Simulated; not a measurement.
# Timings for C2Al: PBE, B2PLYP and more

C2Al has 3 atoms, and is taken here with a charge of +1 and with spin multiplicity 1. A run at the B2PLYP/def2-QZVPP level (184 basis functions) finished in 6.0 s, on one NVIDIA H100 GPU and 2 threads of an AMD EPYC 7R13 (Zen 3).

Neighbour distances: Al–C 1.88 Å, C–C 1.24 Å. Single points, computed with an electronic-structure code. Settings: unrestricted.

| Method | Basis | Energy (hartree) | Correlation energy (hartree) | Wall time | Hardware | Notes |
| --- | --- | --- | --- | --- | --- | --- |
| PBE | cc-pVDZ (46 functions) | −317.89518 | – | 8.0 s | 1 thread, AMD EPYC |  |
| r²SCAN | cc-pVDZ (46 functions) | −318.05921 | – | 11 s | 1 thread, AMD EPYC |  |
| HF | cc-pVDZ (46 functions) | −317.22765 | – | 3.9 s | 1 thread, AMD EPYC |  |
| B3LYP | cc-pVDZ (46 functions) | −318.14545 | – | 7.0 s | 1 thread, AMD EPYC |  |
| HSE06 | cc-pVDZ (46 functions) | −317.90695 | – | 7.5 s | 1 thread, AMD EPYC |  |
| PBE0 | cc-pVDZ (46 functions) | −317.91662 | – | 4.3 s | 1 thread, AMD EPYC |  |
| B2PLYP | cc-pVDZ (46 functions) | −317.93633 | – | 5.5 s | 1 thread, AMD EPYC | 7 frozen orbitals |
| B2PLYP | def2-QZVPP (184 functions) | −317.99330 | – | 6.0 s | 1 × NVIDIA H100 + 2 threads, AMD EPYC 7R13 (Zen 3) | 7 frozen orbitals |
| RPA@PBE | cc-pVDZ (46 functions) | −317.59264 | −0.41893 | 10 s | 1 thread, AMD EPYC | 7 frozen orbitals |

No ratio to PBE/cc-pVDZ is drawn for the higher levels, because of different hardware or settings or searches for a lower state. ⟨S²⟩ of the unrestricted determinant reaches 1.63, against 0.00 for a pure spin state.

The B2PLYP/def2-QZVPP run was launched with `dft run in.yaml --threads 2 --pin off --events-out ev --progress --plain --max-ram 24576MiB --backend cuda --devices 0, --max-vram 18GiB`.

Times are wall-clock times, each measured once on a shared host, where other jobs can slow it. Other jobs may have used the GPU too. The program was a development build of December 2026, and later builds may differ in speed. Unless noted, its times include a search for a lower state from other starts. Results belong to these settings; their convergence is not shown here.
